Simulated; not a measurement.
Na2Li3 at 6 levels of theory: results, times and hardware

Na2Li3 has 5 atoms, and is taken here with a charge of +1 and with spin multiplicity 1. A run at the CCSD(T)/def2-TZVPP level (121 basis functions) finished in 7.5 s, on 4 threads of an Arm Neoverse V2, building on an earlier run. Every run below took under ten seconds.

Neighbour distances: Na–Na 3.23 Å, Na–Li 3.33 Å, Li–Li 2.85 to 3.10 Å. Single points, computed with an electronic-structure code. Settings: no search from other starts; started from an earlier run. Each one ran with 4 threads of an Arm Neoverse V2.

Method     Basis                       Energy (hartree)  Correlation energy (hartree)  HOMO–LUMO gap (eV)  Wall time  Notes
PBE        def2-TZVP (106 functions)   −346.66914        –                             1.46                0.90 s     also forces
r²SCAN     def2-TZVP (106 functions)   −346.88364        –                             1.65                1.4 s
CAM-B3LYP  def2-TZVP (106 functions)   −346.90533        –                             4.04                1.1 s
PBE0       def2-TZVP (106 functions)   −346.71124        –                             2.49                0.85 s
ωB97M-V    def2-TZVP (106 functions)   −346.89879        –                             4.76                3.6 s
CCSD(T)    def2-TZVPP (121 functions)  −346.41895        −0.51062                      –                   7.5 s      2 frozen orbitals

No ratio to PBE/def2-TZVP is drawn for the higher levels, since the runs differ in settings.

The CCSD(T)/def2-TZVPP run was launched with:
    dft run in.yaml --threads 4 --pin off --events-out ev --progress --plain --max-ram 3916MiB

Times are wall-clock times, each measured once on a host shared with other jobs, which makes it rough. The program was a development build of December 2026, and later builds may differ in speed. The results hold for the settings shown, and need not be converged.
